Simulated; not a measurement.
How long does CCSD(T) take for Si2N2H7Cl?

Si2N2H7Cl (SMILES N[SiH](Cl)N[SiH3]) has 12 atoms, and is taken here as neutral and with spin multiplicity 1. A run at the CCSD(T)/def2-TZVPP level (286 basis functions) took 3.3 min, on 4 threads of an AMD EPYC 7R43 (Zen 3). Every run below took under five minutes.

Neighbour distances: Si–Cl 2.07 Å, Si–N 1.70 to 1.74 Å, Si–H 1.48 to 1.49 Å, N–H 1.01 Å. Single points, computed with an electronic-structure code. Each run used 4 threads of an AMD EPYC 7R43 (Zen 3).

Method     Basis                       Energy (hartree)  Correlation energy (hartree)  HOMO–LUMO gap (eV)  Dipole (D)  Wall time  Notes
PBE-D4     def2-TZVPP (286 functions)  −1152.50241       –                             5.95                2.60        3.1 s      also forces
r²SCAN-D4  def2-TZVPP (286 functions)  −1152.98634       –                             6.74                2.64        5.5 s      also forces
PBE0-D4    def2-TZVPP (286 functions)  −1152.60982       –                             8.14                –           4.0 s
ωB97M-V    def2-TZVPP (286 functions)  −1153.01633       –                             11.97               2.59        13 s       also forces
ωB97X-V    def2-TZVPP (286 functions)  −1152.93592       –                             12.48               –           9.0 s
B2PLYP     def2-TZVPP (286 functions)  −1152.66976       –                             –                   –           7.0 s      17 frozen orbitals
MP2        def2-QZVPP (534 functions)  −1151.54957       −0.93181                      –                   –           29 s       17 frozen orbitals
CCSD(T)    def2-TZVPP (286 functions)  −1151.53547       −0.95498                      –                   –           3.3 min    17 frozen orbitals

At the same numerical settings on the same kind of machine, r²SCAN-D4/def2-TZVPP took about 1.8 times as long as PBE-D4/def2-TZVPP, and ωB97M-V/def2-TZVPP about 4.2 times. No ratio to PBE-D4/def2-TZVPP is drawn for the other higher levels, since the runs differ in settings.

The CCSD(T)/def2-TZVPP run was launched with:
    dft run in.yaml --threads 4 --pin off --events-out ev --progress --plain --max-ram 10444MiB

Each time is the wall time of a single run on a host shared with other jobs, which makes it rough. The program was a development build of December 2026, and later builds may differ in speed. Unless noted, its times include a search for a lower state from other starts. The results hold for the settings shown, and need not be converged.
